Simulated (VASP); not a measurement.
# LaSCl: results and run times by method

The system is a slab of composition LaSCl. A run at the r²SCAN level (3 atoms, 6×6×1 k mesh) needed 5.8 min in VASP, with 1 MPI rank on an Intel Xeon Platinum 8481C (Sapphire Rapids). Every run below took under ten minutes.

Cell: 3 atoms, edges of 4.330, 4.330 and 32.000 Å, angles of 90°, 90° and 120°. Single points with forces and stress, computed with VASP 6.6.1. Settings: a 6×6×1 k mesh; no spin polarisation.

| Method | Basis | Gap (eV) | Largest force (eV/Å) | Wall time | Hardware |
| --- | --- | --- | --- | --- | --- |
| PBE-D3(BJ) | PAW (Cl, La, S), 400 eV | 3.57 | 0.006 | 1.7 min | 1 MPI rank, Intel Xeon (Emerald Rapids) |
| r²SCAN | PAW (Cl, La, S), 440 eV | 4.00 | 0.036 | 5.8 min | 1 MPI rank, Intel Xeon Platinum 8481C (Sapphire Rapids) |

No ratio is drawn from the two times, since the runs differ in hardware and settings. The time of r²SCAN includes a first step with PBE, which took 73 s.

Each step of the r²SCAN run was launched with `mpirun -np 1 vasp_std > vasp.out`.

Each time is the wall time of a single run on a shared host, where other jobs can slow it. Gaps lie between the cell's highest filled and lowest empty level on the k mesh. The results hold for the settings shown, and need not be converged.
